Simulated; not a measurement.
# The cost of calculations on LiGa63O95

The system is a supercell of composition LiGa63O95 with a charge of +1 per cell. A run at the r²SCAN level (159 atoms, 1×1×1 k mesh) finished in 8.4 s, on one NVIDIA H100 GPU and 4 threads of an AMD EPYC 7R13 (Zen 3). Every run below took under five minutes.

Cell: 159 atoms, edges of 12.456, 12.333 and 11.754 Å, angles of 90°, 103.7° and 90°, 11.03 Å³ per atom. Single points with forces, run with an electronic-structure code. Settings: spin-polarised; total moment held. Each run used one NVIDIA H100 GPU and 4 threads of an AMD EPYC 7R13 (Zen 3).
- PBE (plane waves to 420 eV with PAW (an earlier set); 2×2×2 shifted mesh; started from an earlier run; also populations, field gradients and analysis of states): 76 s; gap 0.03 eV, largest force 0.067 eV/Å, net moment 1.00 μB
- r²SCAN (plane waves to 500 eV with PAW (an earlier set); 1×1×1 mesh): 8.4 s; gap 0.04 eV, largest force 0.294 eV/Å, net moment 1.00 μB

No ratio is drawn from the two times, since the runs differ in settings.

Each time is the wall time of a single run on a host shared with other jobs, which makes it rough. Other jobs may have used the GPU too. The times of the program are those of a development build of December 2026. With spin, its times can include a search for a lower state. Gaps lie between the cell's highest filled and lowest empty level on the k mesh. The results hold for the settings shown, and need not be converged.
